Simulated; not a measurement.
# C2H4NSi: results and run times by method

C2H4NSi has 8 atoms, and is taken here with a charge of −1 and with spin multiplicity 1. A run at the CCSD(T)/def2-TZVPPD level (227 basis functions) finished in 1.8 min, on 2 threads of an Arm Neoverse V2.

Neighbour distances: Si–C 1.76 to 1.94 Å, C–N 1.28 Å, N–H 1.02 Å, C–H 1.09 to 1.11 Å. Single points, run with an electronic-structure code. Settings: def2-TZVPPD (227 functions). Each one ran with 2 threads of an Arm Neoverse V2.
- PBE-D4: 2.7 s; energy −422.57001 hartree
- r²SCAN-D4: 6.0 s; energy −422.77058 hartree
- B3LYP-D4: 3.8 s; energy −422.91584 hartree
- PBE0-D4: 3.5 s; energy −422.59648 hartree, HOMO–LUMO gap 4.26 eV
- ωB97M-V: 12 s; energy −422.80090 hartree
- CCSD(T) (8 frozen orbitals): 1.8 min; energy −422.15376 hartree, correlation energy −0.72654 hartree

At the same numerical settings on the same kind of machine, r²SCAN-D4 took about 2.2 times as long as PBE-D4, ωB97M-V about 4.3 times and CCSD(T) about 40 times.

The CCSD(T) run was launched with `dft run in.yaml --threads 2 --pin off --events-out ev --progress --plain --max-ram 4352MiB`.

Each time is the wall time of a single run on a host shared with other jobs, which makes it rough. The times of the program are those of a development build of December 2026. Unless noted, its times include a search for a lower state from other starts. The results hold for the settings shown, and need not be converged.
